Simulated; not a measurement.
How long does r²SCAN take for Mg3Sn2N2?

The system is a crystal of composition Mg3Sn2N2. A run at the r²SCAN level (7 atoms, 12×12×12 k mesh) took 5.4 min, on 1 thread of an Intel Xeon at 2.7 GHz.

Cell: 7 atoms, space group R-3m, edges of 12.817 Å, angles of 14.9°, 17.24 Å³ per atom. Single points with forces, stress, bands on a path, DOS, Bader charges and populations, computed with an electronic-structure code. Settings: a 12×12×12 k mesh; no spin polarisation. Each one ran with 1 thread of an Intel Xeon at 2.7 GHz.

Method  Basis        Gap (eV)  Pressure (GPa)  Largest force (eV/Å)  Wall time  Notes
PBE     PAW, 420 eV  none      0.0             0.003                 3.2 min    also fields on a grid
r²SCAN  PAW, 500 eV  none      −2.3            0.142                 5.4 min

No cost ratio is given, since the runs differ in settings.

The r²SCAN run was launched with:
    dft run input.yaml --threads 1 --pin off --max-ram 2560MiB --backend cpu --events-out ev --progress --plain --runs-dir out

Times are wall-clock times, each measured once on a shared host, where other jobs can slow it. The program was a development build of December 2026, and later builds may differ in speed. Results belong to these settings; their convergence is not shown here.
